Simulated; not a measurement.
# SnSi2NH3: results and run times by method

SnSi2NH3 (SMILES [SiH]#[Sn][N]=[SiH2]) has 7 atoms, and is taken here as neutral and with spin multiplicity 1. A run at the r²SCAN-D4/def2-SVP level (91 basis functions) took 1.7 s, on 1 thread of an Intel Xeon 6975P-C (Granite Rapids). Every run below took under ten seconds.

Neighbour distances: Sn–Si 2.59 Å, Sn–N 2.04 Å, Si–N 1.60 Å, Si–H 1.46 to 1.52 Å. Single points, run with an electronic-structure code. Each one ran with 1 thread of an Intel Xeon 6975P-C (Granite Rapids).

| Method | Basis | Energy (hartree) | HOMO–LUMO gap (eV) | Wall time | Notes |
| --- | --- | --- | --- | --- | --- |
| r²SCAN-D4 | def2-SVP (91 functions) | −849.51132 | 1.00 | 1.7 s | no search from other starts; core potential |
| HF | STO-3G (53 functions) | −6589.81494 | – | 0.75 s |  |

No cost ratio is given, since the runs differ in settings.

The r²SCAN-D4/def2-SVP run was launched with `dft run input.yaml --threads 1 --pin off --max-ram 2610MiB --events-out events.jsonl --progress --plain --runs-dir runs`.

Each time is the wall time of a single run on a shared host, where other jobs can slow it. The times of the program are those of a development build of December 2026. Unless noted, its times include a search for a lower state from other starts. Results belong to these settings; their convergence is not shown here.
